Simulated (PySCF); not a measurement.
# How long does PBE0 take for C3H2NO4S?

C3H2NO4S (SMILES O=S(=O)([O-])c1cnco1) has 11 atoms, and is taken here with a charge of −1 and with spin multiplicity 1. An NMR calculation at the PBE0/pcSseg-1 level (170 basis functions) finished in 25 s in PySCF, on 1 thread of an Intel Xeon Platinum 8488C (Sapphire Rapids). Every run below took under a minute.

Neighbour distances include: S–O 1.46 Å, C–S 1.83 Å, C–O 1.34 to 1.35 Å, C–N 1.29 to 1.37 Å. NMR calculations, run with PySCF 2.14.0 (with in-house routines). Settings: density fitting.
- OLYP (Sadlej pVTZ, 242 functions; continuum solvent, dimethylsulfoxide): 53 s on 1 thread of an Arm Neoverse N1; mean C shielding 46.7 ppm, mean H shielding 24.31 ppm, HOMO–LUMO gap 4.64 eV
- PBE0 (pcSseg-1, 170 functions; also fields on a grid): 25 s on 1 thread of an Intel Xeon Platinum 8488C (Sapphire Rapids); mean C shielding 37.4 ppm, mean H shielding 24.64 ppm, HOMO–LUMO gap 5.95 eV

No ratio is drawn from the two times, since the runs differ in hardware and settings.

Each time is the wall time of a single run on a shared host, where other jobs can slow it. Results belong to these settings; their convergence is not shown here.
